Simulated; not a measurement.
# What MP2 and CCSD(T) cost for GaSiH3OCl

GaSiH3OCl has 7 atoms, and is taken here with a charge of +1 and with spin multiplicity 1. A run at the CCSD(T)/def2-SVP level (97 basis functions) took 5.4 s, on 1 thread of an Intel Xeon 6975P-C (Granite Rapids).

Neighbour distances include: Ga–Cl 2.40 Å, Ga–Si 2.82 Å, Ga–O 1.78 Å, Si–Cl 2.27 Å. Single points, run with an electronic-structure code. Each one ran with 1 thread of an Intel Xeon 6975P-C (Granite Rapids).
- MP2 (def2-TZVPP, 205 functions; 20 frozen orbitals): 5.1 s; energy −2748.96412 hartree, correlation energy −0.74652 hartree
- CCSD(T) (def2-SVP, 97 functions; 20 frozen orbitals): 5.4 s; energy −2748.25153 hartree, correlation energy −0.64784 hartree

No ratio is drawn from the two times, since the runs differ in settings.

The CCSD(T)/def2-SVP run was launched with `dft run input.yaml --threads 1 --pin off --max-ram 2610MiB --events-out events.jsonl --progress --plain --runs-dir runs`.

Times are wall-clock times, each measured once on a shared host, where other jobs can slow it. The program was a development build of December 2026, and later builds may differ in speed. Unless noted, its times include a search for a lower state from other starts. Results belong to these settings; their convergence is not shown here.
